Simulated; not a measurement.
# Timings for BGePH2: HF and r²SCAN

BGePH2 (SMILES [BH]1[PH]#[Ge]1) has 5 atoms, and is taken here as neutral and with spin multiplicity 1. A run at the r²SCAN-D4/def2-SVP level (74 basis functions) needed 1.1 s, on 2 threads of an Arm Neoverse V1. Every run below took under ten seconds.

Neighbour distances include: Ge–P 2.54 Å, B–Ge 1.97 Å, B–P 1.79 Å, P–H 1.51 Å. Single points, computed with an electronic-structure code. Each run used 2 threads of an Arm Neoverse V1.
- r²SCAN-D4 (def2-SVP, 74 functions; no search from other starts): 1.1 s; energy −2443.93251 hartree
- HF (STO-3G, 34 functions): 0.14 s; energy −2414.09399 hartree

No ratio is drawn from the two times, since the runs differ in settings.

The r²SCAN-D4/def2-SVP run was launched with `dft run input.yaml --threads 2 --pin off --max-ram 4350MiB --events-out events.jsonl --progress --plain --runs-dir runs`.

Times are wall-clock times, each measured once on a host shared with other jobs, which makes it rough. The program was a development build of December 2026, and later builds may differ in speed. Unless noted, its times include a search for a lower state from other starts. The results hold for the settings shown, and need not be converged.
